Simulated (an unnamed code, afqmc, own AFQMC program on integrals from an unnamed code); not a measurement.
# The cost of calculations on TiB

TiB has 2 atoms, and is taken here as neutral and with spin multiplicity 2. A run at the full CI/def2-SVP level (45 basis functions) took 3.5 min in the unnamed code, on one NVIDIA H100 GPU and 2 threads of an AMD EPYC 7R13 (Zen 3).

Neighbour distances: Ti–B 2.16 Å. Single points, computed with the unnamed code. Settings: def2-SVP (45 functions).

| Method | Energy (hartree) | Correlation energy (hartree) | Wall time | Hardware | Notes |
| --- | --- | --- | --- | --- | --- |
| PBE | −873.66482 | – | 70 s | 1 thread, AMD EPYC 7R13 (Zen 3) | unrestricted |
| r²SCAN | −873.88276 | – | 1.9 min | 1 thread, AMD EPYC 7R13 (Zen 3) | unrestricted |
| HF | −872.81057 | – | 14 s | 1 thread, AMD EPYC 7R13 (Zen 3) | unrestricted |
| B3LYP | −873.94419 | – | 58 s | 1 thread, AMD EPYC 7R13 (Zen 3) | unrestricted |
| PBE0 | −873.68658 | – | 51 s | 1 thread, AMD EPYC 7R13 (Zen 3) | unrestricted |
| ωB97M-V | −873.84554 | – | 4.0 min | 1 thread, AMD EPYC 7R13 (Zen 3) | unrestricted |
| B2PLYP | −873.63101 | – | 71 s | 1 thread, AMD EPYC 7R13 (Zen 3) | 10 frozen orbitals; unrestricted |
| RPA@PBE | −873.00419 | −0.29238 | 65 s | 1 thread, AMD EPYC 7R13 (Zen 3) | 10 frozen orbitals; unrestricted |
| full CI | −872.91279 | – | 3.5 min | 1 × NVIDIA H100 + 2 threads, AMD EPYC 7R13 (Zen 3) | 10 frozen orbitals; restricted open-shell |

No ratio to PBE is drawn for the higher levels, because of different hardware or settings or searches for a lower state. ⟨S²⟩ of the unrestricted determinant reaches 2.73, against 0.75 for a pure spin state.

Another geometry was used too. No bond of normal length joins Ti and B, which come within 7.49 Å. The geometry need not be a minimum. Single point, computed with afqmc (an in-house AFQMC program). Settings: def2-SVP (45 functions); unrestricted; 7 correlated electrons; integrals made beforehand; AFQMC/CISD (phaseless, with the CISD trial state; statistical error 0.30 millihartree). Result: energy −872.88659 hartree.

The geometry is the same as just above. Single point, computed with the unnamed code. Settings: def2-SVP (45 functions); unrestricted. CCSDT(Q) (10 frozen orbitals) took 2.4 min on 1 thread of an Arm Neoverse V1. Result: energy −872.88762 hartree, correlation energy −0.09977 hartree.

⟨S²⟩ of the unrestricted determinant reaches 1.76, against 0.75 for a pure spin state.

The full CI run was launched with `dft run in.yaml --threads 2 --pin off --events-out ev --progress --plain --max-ram 24576MiB --backend cuda --devices 0, --max-vram 18GiB`.

Each time is the wall time of a single run on a shared host, where other jobs can slow it. Other jobs may have used the GPU too. The times of the unnamed code are those of a development build of December 2026. Unless noted, its times include a search for a lower state from other starts. Results belong to these settings; their convergence is not shown here.
